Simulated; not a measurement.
# Timings for W2Te4: PBE, PBE0 and more

W2Te4 has 6 atoms, and is taken here with a charge of −1 and with spin multiplicity 2. A run at the PBE0-D4/def2-SVP level (168 basis functions) finished in 26 s, on 4 threads of an Arm Neoverse V1. Every run below took under a minute.

Neighbour distances: W–W 2.18 Å, W–Te 2.69 to 3.65 Å, Te–Te 2.77 Å. Single points, run with an electronic-structure code. Settings: def2-SVP (168 functions); unrestricted; no search from other starts; core potential. Each one ran with 4 threads of an Arm Neoverse V1.

| Method | Energy (hartree) | Wall time | Notes |
| --- | --- | --- | --- |
| PBE-D4 | −1206.63631 | 9.0 s | started from an earlier run |
| r²SCAN-D4 | −1207.03548 | 24 s | started from an earlier run |
| PBE0-D4 | −1206.56799 | 26 s |  |

No ratio to PBE-D4 is drawn for r²SCAN-D4 or PBE0-D4, because of different settings or a start from an earlier run.

The PBE0-D4 run was launched with `dft run in.yaml --threads 4 --pin off --events-out ev --progress --plain --max-ram 4787MiB`.

Each time is the wall time of a single run on a host shared with other jobs, which makes it rough. The times of the program are those of a development build of December 2026. The results hold for the settings shown, and need not be converged.
